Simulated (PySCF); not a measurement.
# The cost of calculations on C3H10BFOS

C3H10BFOS has 17 atoms, and is taken here as neutral and with spin multiplicity 1. A TDDFT calculation at the PBE0/def2-SVPD level (233 basis functions) needed 75 s in PySCF, on 1 thread of an Arm Neoverse N1. Every run below took under five minutes.

Neighbour distances include: C–S 1.83 Å, B–S 1.74 Å, C–F 1.38 Å, C–O 1.36 to 1.42 Å. No bond of normal length joins CH5BS and C2H5FO, which come within 2.42 Å. TDDFT calculations with polarisability, run with PySCF 2.14.0 (with in-house routines). Settings: density fitting. Each one ran with 1 thread of an Arm Neoverse N1.
- KT2 (cc-pVDZ, 152 functions; 6 singlets): 42 s; lowest singlet excitation 4.91 eV, HOMO–LUMO gap 4.67 eV
- PBE0 (def2-SVPD, 233 functions; 6 singlets and 2 triplets; also fields on a grid): 75 s; lowest singlet excitation 5.85 eV, HOMO–LUMO gap 6.63 eV
- mPW1PW91 (def2-SVPD, 233 functions; 1 singlet and 5 triplets; Tamm–Dancoff): 53 s; lowest singlet excitation 5.95 eV, HOMO–LUMO gap 6.67 eV

No ratio to KT2/cc-pVDZ is drawn for PBE0/def2-SVPD or mPW1PW91/def2-SVPD, since the runs differ in settings.

Each time is the wall time of a single run on a host shared with other jobs, which makes it rough. The results hold for the settings shown, and need not be converged.
